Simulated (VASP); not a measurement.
# How long does r²SCAN take for Cu?

The system is a periodic cell of composition Cu. A run at the r²SCAN level (1 atom, 1×1×1 k mesh) finished in 39 min in VASP, with 1 MPI rank on an Intel Xeon 6975P-C (Granite Rapids).

Cell: 1 atom, edges of 15.000, 15.500 and 16.000 Å, angles of 90°. Single points with populations, run with VASP 6.6.1. Settings: plane waves to 520 eV with PAW (Cu); a 1×1×1 k mesh; spin-polarised; symmetry off.
- PBE: 7.3 min with 1 MPI rank on an Intel Xeon Platinum 8488C (Sapphire Rapids); gap 0.83 eV, net moment 1.00 μB
- r²SCAN (also fields on a grid): 39 min with 1 MPI rank on an Intel Xeon 6975P-C (Granite Rapids); gap 1.39 eV, net moment 1.00 μB

No cost ratio is given, since the runs differ in hardware and settings. From PBE to r²SCAN the gap goes from 0.83 to 1.39 eV. The time of r²SCAN includes a first step with PBE, which took 8.6 min.

Each step of the r²SCAN run was launched with `mpirun -np 1 vasp_gam > vasp.out`.

Each time is the wall time of a single run on a shared host, where other jobs can slow it. Gaps lie between the cell's highest filled and lowest empty level on the k mesh. The results hold for the settings shown, and need not be converged.
